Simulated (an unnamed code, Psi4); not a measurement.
How long does CCSD(T) take for C3HO?

C3HO (SMILES O=c1[c]c1) has 5 atoms, and is taken here as neutral and with spin multiplicity 2. A run at the CCSD(T)/def2-TZVPP level (138 basis functions) needed 20 s in the unnamed code, on 2 threads of an Arm Neoverse V2.

Neighbour distances: C–O 1.18 Å, C–C 1.34 to 1.45 Å, C–H 1.07 Å. Single points, run with Psi4 1.11. Settings: unrestricted.

Method       Basis                        Energy (hartree)  Correlation energy (hartree)  Dipole (D)  Notes
PBE-D3M(BJ)  6-31+G** (81 functions)      −189.78512        –                             2.73        Cartesian functions; also forces
HF           6-311+G** (94 functions)     −188.94108        –                             3.52        also forces
B3LYP        6-31G* (62 functions)        −189.97988        –                             2.68        Cartesian functions; also forces
PBE0         def2-SVP (61 functions)      −189.62487        –                             2.70        also forces
B2PLYP       jun-cc-pVTZ (170 functions)  −189.90891        –                             –           4 frozen orbitals; density fitting; density fitting for correlation
MP2          6-311+G** (94 functions)     −189.51786        −0.57678                      –           4 frozen orbitals
CCSD         6-311+G** (94 functions)     −189.52624        −0.58516                      –           4 frozen orbitals

MP2/6-311+G** gives 99 % of the correlation energy of CCSD/6-311+G**.

Another geometry was used too. Neighbour distances: C–O 1.18 Å, C–C 1.33 to 1.44 Å, C–H 1.08 Å. Single points, computed with the unnamed code. Settings: def2-TZVPP (138 functions); unrestricted. Hardware for each run: 2 threads of an Arm Neoverse V2.

Method     Energy (hartree)  Correlation energy (hartree)  Wall time  Notes
PBE-D4     −189.84911        –                             1.5 s
r²SCAN-D4  −189.96163        –                             3.7 s
PBE0-D4    −189.84307        –                             1.9 s
CCSD(T)    −189.66998        −0.70111                      20 s       4 frozen orbitals

No ratio to PBE-D4 is drawn for r²SCAN-D4, PBE0-D4 or CCSD(T), because of different settings or searches for a lower state.

The CCSD(T)/def2-TZVPP run was launched with:
    dft run in.yaml --threads 2 --pin off --events-out ev --progress --plain --max-ram 4352MiB

Times are wall-clock times, each measured once on a host shared with other jobs, which makes it rough. The times of the unnamed code are those of a development build of December 2026. Unless noted, its times include a search for a lower state from other starts. Results belong to these settings; their convergence is not shown here.
